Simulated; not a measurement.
# Timings for Si3H5: PBE, CCSD(T) and more

Si3H5 has 8 atoms, and is taken here with a charge of +1 and with spin multiplicity 1. A run at the CCSD(T)/def2-TZVPP level (196 basis functions) finished in 33 s, on 2 threads of an Arm Neoverse V1. Every run below took under a minute.

Neighbour distances: Si–Si 2.27 Å, Si–H 1.47 to 1.77 Å. Single points, run with an electronic-structure code. Settings: def2-TZVPP (196 functions). Each run used 2 threads of an Arm Neoverse V1.

| Method | Energy (hartree) | Correlation energy (hartree) | HOMO–LUMO gap (eV) | Wall time | Notes |
| --- | --- | --- | --- | --- | --- |
| PBE-D4 | −870.71024 | – | – | 2.7 s |  |
| r²SCAN-D4 | −871.06868 | – | – | 5.0 s |  |
| B3LYP-D4 | −871.22516 | – | – | 3.4 s |  |
| PBE0-D4 | −870.78981 | – | 4.61 | 3.5 s |  |
| ωB97M-V | −871.07581 | – | – | 12 s |  |
| CCSD(T) | −869.80146 | −0.41508 | – | 33 s | 15 frozen orbitals |

With matching settings and hardware, r²SCAN-D4 took about 1.9 times as long as PBE-D4, ωB97M-V about 4.5 times and CCSD(T) about 12 times.

The CCSD(T) run was launched with `dft run in.yaml --threads 2 --pin off --events-out ev --progress --plain --max-ram 4352MiB`.

Times are wall-clock times, each measured once on a shared host, where other jobs can slow it. The program was a development build of December 2026, and later builds may differ in speed. Unless noted, its times include a search for a lower state from other starts. The results hold for the settings shown, and need not be converged.
